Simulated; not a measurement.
# How long does r²SCAN take for InAlBBrF?

InAlBBrF has 5 atoms, and is taken here with a charge of +1 and with spin multiplicity 1. A run at the r²SCAN-D4/def2-SVP level (104 basis functions) needed 2.1 s, on 2 threads of an Arm Neoverse V1. Every run below took under ten seconds.

Neighbour distances: In–Br 2.93 Å, Al–Br 2.43 Å, Al–B 2.11 Å, B–F 1.27 Å. Single points, computed with an electronic-structure code. Each run used 2 threads of an Arm Neoverse V1.

| Method | Basis | Energy (hartree) | Wall time | Notes |
| --- | --- | --- | --- | --- |
| r²SCAN-D4 | def2-SVP (104 functions) | −3130.68606 | 2.1 s | no search from other starts; core potential |
| HF | STO-3G (64 functions) | −8588.83973 | 0.99 s |  |

No cost ratio is given, since the runs differ in settings.

The r²SCAN-D4/def2-SVP run was launched with `dft run input.yaml --threads 2 --pin off --max-ram 4350MiB --events-out events.jsonl --progress --plain --runs-dir runs`.

Each time is the wall time of a single run on a host shared with other jobs, which makes it rough. The times of the program are those of a development build of December 2026. Unless noted, its times include a search for a lower state from other starts. The results hold for the settings shown, and need not be converged.
